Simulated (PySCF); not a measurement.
C5H7FGeNO2 at 2 levels of theory: results, times and hardware

C5H7FGeNO2 (SMILES C=CC1[O][GeH2-]([F])[O]C1C#N) has 17 atoms, and is taken here with a charge of −1 and with spin multiplicity 1. An NMR calculation at the PBE0/pcSseg-1 level (229 basis functions) needed 44 s in PySCF, on 1 thread of an Arm Neoverse V1.

Neighbour distances include: Ge–F 1.85 Å, Ge–O 1.85 to 1.99 Å, C–O 1.36 to 1.38 Å, C–N 1.16 Å. NMR calculation, computed with PySCF 2.14.0 (with in-house routines). Settings: pcSseg-1 (229 functions); density fitting. PBE0 took 44 s on 1 thread of an Arm Neoverse V1. Result: mean C shielding 73.5 ppm, mean H shielding 26.30 ppm, HOMO–LUMO gap 6.58 eV.

The geometry is the same as above. Single point, run with PySCF 2.14.0 (with in-house routines). Settings: ma-def2-SVP (233 functions); density fitting; continuum solvent, diethylether. ωB97X-D3(BJ) took 23 s on 1 thread of an Arm Neoverse V1. Result: energy −2576.42397 hartree, HOMO–LUMO gap 11.03 eV.

Each time is the wall time of a single run on a host shared with other jobs, which makes it rough. Results belong to these settings; their convergence is not shown here.
